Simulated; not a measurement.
# Timings for SnGeSiH2O: HF and r²SCAN

SnGeSiH2O has 6 atoms, and is taken here as neutral and with spin multiplicity 1. A run at the r²SCAN-D4/def2-SVP level (100 basis functions) finished in 7.2 s, on 1 thread of an Arm Neoverse N1.

Neighbour distances include: Sn–Ge 2.73 Å, Ge–Si 2.34 Å, Si–O 1.51 Å, Sn–H 1.84 Å. Single points, computed with an electronic-structure code. Hardware for each run: 1 thread of an Arm Neoverse N1.

| Method | Basis | Energy (hartree) | HOMO–LUMO gap (eV) | Wall time | Notes |
| --- | --- | --- | --- | --- | --- |
| r²SCAN-D4 | def2-SVP (100 functions) | −2656.79277 | 1.71 | 7.2 s | no search from other starts; core potential |
| HF | STO-3G (61 functions) | −8375.50831 | – | 2.2 s |  |

No ratio is drawn from the two times, since the runs differ in settings.

The r²SCAN-D4/def2-SVP run was launched with `dft run input.yaml --threads 1 --pin off --max-ram 2610MiB --events-out events.jsonl --progress --plain --runs-dir runs`.

Times are wall-clock times, each measured once on a shared host, where other jobs can slow it. The program was a development build of December 2026, and later builds may differ in speed. Unless noted, its times include a search for a lower state from other starts. The results hold for the settings shown, and need not be converged.
